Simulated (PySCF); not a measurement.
How long does PBE0 take for C5H13NSi?

C5H13NSi (SMILES CN[SiH]1CC(C)C1) has 20 atoms, and is taken here as neutral and with spin multiplicity 1. An NMR calculation at the PBE0/pcSseg-1 level (191 basis functions) needed 1.8 min in PySCF, on 1 thread of an Intel Xeon at 2.5 GHz. Every run below took under five minutes.

Neighbour distances include: Si–N 1.72 Å, Si–C 1.90 to 1.92 Å, C–N 1.44 Å, C–C 1.52 to 1.55 Å. NMR calculations with field gradients, run with PySCF 2.14.0 (with in-house routines). Settings: density fitting.

Method  Basis                     Mean C shielding (ppm)  Mean H shielding (ppm)  HOMO–LUMO gap (eV)  Wall time  Hardware
revPBE  3-21G (93 functions)      177.7                   31.27                   5.66                8.7 s      1 thread, AMD EPYC 9R45 (Zen 5)
PBE0    pcSseg-1 (191 functions)  157.3                   29.83                   7.57                1.8 min    1 thread, Intel Xeon at 2.5 GHz

No cost ratio is given, since the runs differ in hardware and settings.

Times are wall-clock times, each measured once on a host shared with other jobs, which makes it rough. The results hold for the settings shown, and need not be converged.
